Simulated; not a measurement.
# C4H9N at 8 levels of theory: results, times and hardware

C4H9N has 14 atoms, and is taken here with a charge of +1 and with spin multiplicity 2. A run at the CCSD(T)/def2-SVP level (115 basis functions) finished in 6.2 min, on 1 thread of an Arm Neoverse V1. Every run below took under ten minutes.

Neighbour distances: C–N 1.46 Å, C–C 1.54 Å, N–H 1.01 Å, C–H 1.09 to 1.10 Å. Single points, computed with an electronic-structure code. Settings: def2-SVP (115 functions); unrestricted. Hardware for each run: 1 thread of an Arm Neoverse V1.

| Method | Energy (hartree) | Correlation energy (hartree) | Wall time | Notes |
| --- | --- | --- | --- | --- |
| PBE | −211.82034 | – | 23 s |  |
| revPBE | −212.04442 | – | 23 s |  |
| r²SCAN | −211.97414 | – | 44 s |  |
| HF | −210.71056 | – | 9.9 s |  |
| B3LYP | −212.10569 | – | 28 s |  |
| PBE0 | −211.85465 | – | 29 s |  |
| MP2 | −211.40005 | −0.68950 | 11 s | 5 frozen orbitals |
| CCSD(T) | −211.48924 | −0.77868 | 6.2 min | 5 frozen orbitals |

No ratio to PBE is drawn for the higher levels, because of different settings or searches for a lower state. MP2 gives 89 % of the correlation energy of CCSD(T).

The CCSD(T) run was launched with `dft run input.yaml --threads 1 --pin off --max-ram 3480MiB --events-out events.jsonl --progress --plain --runs-dir runs`.

Times are wall-clock times, each measured once on a host shared with other jobs, which makes it rough. The program was a development build of December 2026, and later builds may differ in speed. Unless noted, its times include a search for a lower state from other starts. The results hold for the settings shown, and need not be converged.
